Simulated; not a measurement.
Timings for C9: PBE, MP2 and more

C9 (SMILES [C]=C=C=C=C=C=C=C=[C]) has 9 atoms, and is taken here as neutral and with spin multiplicity 1. A geometry optimisation at the MP2/cc-pVTZ level (270 basis functions) needed 52 s, on 8 threads of an Arm Neoverse V2.

Neighbour distances at the start: C–C 1.28 to 1.30 Å. Geometry optimisations, run with an electronic-structure code. Settings: cc-pVTZ (270 functions).

Method  Energy (hartree)  Correlation energy (hartree)  Wall time  Hardware                    Notes
LDA     −339.49928        –                             5.2 s      8 threads, Arm Neoverse V1
PBE     −342.22019        –                             7.2 s      8 threads, Arm Neoverse V1
r²SCAN  −342.43967        –                             13 s       8 threads, Arm Neoverse V1
HF      −340.44453        –                             44 s       8 threads, Arm Neoverse V1
B3LYP   −342.63870        –                             16 s       8 threads, Arm Neoverse V1
PBE0    −342.18954        –                             14 s       8 threads, Arm Neoverse V1
B2PLYP  −342.35197        –                             57 s       8 threads, Arm Neoverse V2  9 frozen orbitals
MP2     −341.76474        −1.32177                      52 s       8 threads, Arm Neoverse V2  9 frozen orbitals

No ratio to PBE is drawn for the higher levels, because of different hardware or possibly different numbers of steps.

The MP2 run was launched with:
    dft run input.yaml --threads 8 --pin off --max-ram 16384MiB --backend cpu --events-out ev --progress --plain --runs-dir out

Times are wall-clock times, each measured once on a shared host, where other jobs can slow it. The program was a development build of December 2026, and later builds may differ in speed. Unless noted, its times include a search for a lower state from other starts. Results belong to these settings; their convergence is not shown here.
